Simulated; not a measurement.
# Timings for Na4Li3: PBE, CCSD(T) and more

Na4Li3 has 7 atoms, and is taken here with a charge of −1 and with spin multiplicity 1. A run at the CCSD(T)/def2-SVPD level (108 basis functions) took 16 s, on 4 threads of an Arm Neoverse V2, building on an earlier run.

Neighbour distances: Na–Na 3.39 to 3.40 Å, Na–Li 3.32 to 3.63 Å, Li–Li 2.92 to 2.94 Å. Single points, run with an electronic-structure code. Settings: no search from other starts; started from an earlier run. Each one ran with 4 threads of an Arm Neoverse V2.

| Method | Basis | Energy (hartree) | Correlation energy (hartree) | HOMO–LUMO gap (eV) | Wall time | Notes |
| --- | --- | --- | --- | --- | --- | --- |
| PBE | def2-TZVPD (191 functions) | −671.26124 | – | 0.63 | 3.1 s | also forces |
| B97M-V | def2-TZVPD (191 functions) | −671.70182 | – | 0.58 | 14 s |  |
| r²SCAN | def2-TZVPD (191 functions) | −671.63364 | – | 0.71 | 6.5 s |  |
| BHLYP | def2-TZVPD (191 functions) | −671.71291 | – | 2.02 | 5.5 s |  |
| PBE0 | def2-TZVPD (191 functions) | −671.32368 | – | 1.37 | 4.3 s |  |
| CCSD(T) | def2-SVPD (108 functions) | −669.67797 | −0.16857 | – | 16 s | 4 frozen orbitals |

No ratio to PBE/def2-TZVPD is drawn for the higher levels, since the runs differ in settings. The highest filled level lies above zero in at least one run, where the extra charge is then held only by the finite basis.

The CCSD(T)/def2-SVPD run was launched with `dft run in.yaml --threads 4 --pin off --events-out ev --progress --plain --max-ram 3916MiB`.

Times are wall-clock times, each measured once on a shared host, where other jobs can slow it. The program was a development build of December 2026, and later builds may differ in speed. The results hold for the settings shown, and need not be converged.
